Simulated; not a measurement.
# How long does full CI take for GaH?

GaH has 2 atoms, and is taken here as neutral and with spin multiplicity 5, which need not be its ground state. A run at the full CI/aug-cc-pVTZ level (82 basis functions) took 33 s, on 1 thread of an AMD EPYC 7R13 (Zen 3). Every run below took under a minute.

Neighbour distances: Ga–H 1.60 Å. Single points, computed with an electronic-structure code.

| Method | Basis | Energy (hartree) | Correlation energy (hartree) | Dipole (D) | Wall time | Hardware | Notes |
| --- | --- | --- | --- | --- | --- | --- | --- |
| PBE | aug-cc-pVTZ (82 functions) | −1924.85078 | – | – | 1.2 s | 1 thread, AMD EPYC 7R13 (Zen 3) | unrestricted |
| r²SCAN | aug-cc-pVTZ (82 functions) | −1925.14669 | – | 1.17 | 2.1 s | 1 thread, AMD EPYC 7R13 (Zen 3) | unrestricted; also forces |
| HF | aug-cc-pVTZ (82 functions) | −1923.61371 | – | – | 0.45 s | 1 thread, AMD EPYC 7R13 (Zen 3) | unrestricted |
| B3LYP | aug-cc-pVTZ (82 functions) | −1925.18997 | – | – | 1.5 s | 1 thread, AMD EPYC 7R13 (Zen 3) | unrestricted |
| r²SCAN0 | aug-cc-pVTZ (82 functions) | −1925.12700 | – | – | 2.3 s | 1 thread, AMD EPYC 7R13 (Zen 3) | unrestricted |
| ωB97M-V | aug-cc-pVTZ (82 functions) | −1925.03422 | – | 1.15 | 5.5 s | 1 thread, AMD EPYC 7R13 (Zen 3) | unrestricted; also forces |
| B2PLYP | aug-cc-pVTZ (82 functions) | −1924.73328 | – | – | 1.8 s | 1 thread, AMD EPYC 7R13 (Zen 3) | 14 frozen orbitals; unrestricted |
| MP2 | STO-3G (19 functions) | −1901.50254 | 0.00000 | – | 0.57 s | 1 thread, Arm Neoverse V1 | 14 frozen orbitals; unrestricted; also forces |
| RPA@PBE | aug-cc-pVTZ (82 functions) | −1923.67532 | −0.07909 | – | 1.4 s | 1 thread, AMD EPYC 7R13 (Zen 3) | 14 frozen orbitals; unrestricted |
| CCSD(T) | aug-cc-pVTZ (82 functions) | −1923.63412 | −0.02038 | – | 5.5 s | 1 thread, AMD EPYC 7R13 (Zen 3) | 14 frozen orbitals; unrestricted; also forces |
| CCSDT(Q) | aug-cc-pVTZ (82 functions) | −1923.63423 | −0.02050 | – | 12 s | 1 thread, AMD EPYC 7R13 (Zen 3) | 14 frozen orbitals; unrestricted |
| full CI | aug-cc-pVTZ (82 functions) | −1923.63231 | – | – | 33 s | 1 thread, AMD EPYC 7R13 (Zen 3) | 14 frozen orbitals; restricted open-shell |

No ratio to PBE/aug-cc-pVTZ is drawn for the higher levels, because of different hardware or settings or searches for a lower state. CCSDT(Q)/aug-cc-pVTZ lies 0.11 millihartree below CCSD(T)/aug-cc-pVTZ.

The full CI/aug-cc-pVTZ run was launched with `dft run in.yaml --threads 1 --pin off --events-out ev --progress --plain --max-ram 4096MiB --backend cpu`.

Times are wall-clock times, each measured once on a host shared with other jobs, which makes it rough. The program was a development build of December 2026, and later builds may differ in speed. Unless noted, its times include a search for a lower state from other starts. The results hold for the settings shown, and need not be converged.
